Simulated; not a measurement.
# Timings for C2H4CuFSi: r²SCAN and PBE0

C2H4CuFSi (SMILES C=C[SiH](F)[Cu]) has 9 atoms, and is taken here as neutral and with spin multiplicity 3, which need not be its ground state. A run at the PBE0/def2-TZVPD level (241 basis functions) finished in 23 s, on 2 threads of an Intel Xeon 6975P-C (Granite Rapids). Every run below took under a minute.

Neighbour distances include: Cu–Si 2.23 Å, Si–F 1.66 Å, Si–C 1.89 Å, C–C 1.35 Å. Single point, run with an electronic-structure code. Settings: def2-TZVPD (241 functions); unrestricted. PBE0 took 23 s on 2 threads of an Intel Xeon 6975P-C (Granite Rapids). Result: energy −2107.93896 hartree.

Another geometry was used too. Neighbour distances include: Cu–Si 2.26 Å, Si–F 1.65 Å, Si–C 1.90 Å, C–C 1.32 Å. Single point, computed with an electronic-structure code. Settings: def2-SVP (111 functions); unrestricted; no search from other starts. r²SCAN-D4 took 3.3 s on 2 threads of an Intel Xeon 6975P-C (Granite Rapids). Result: energy −2107.80957 hartree.

The PBE0/def2-TZVPD run was launched with `dft run input.yaml --threads 2 --pin off --max-ram 4350MiB --events-out events.jsonl --progress --plain --runs-dir runs`.

Times are wall-clock times, each measured once on a shared host, where other jobs can slow it. The program was a development build of December 2026, and later builds may differ in speed. Unless noted, its times include a search for a lower state from other starts. The results hold for the settings shown, and need not be converged.
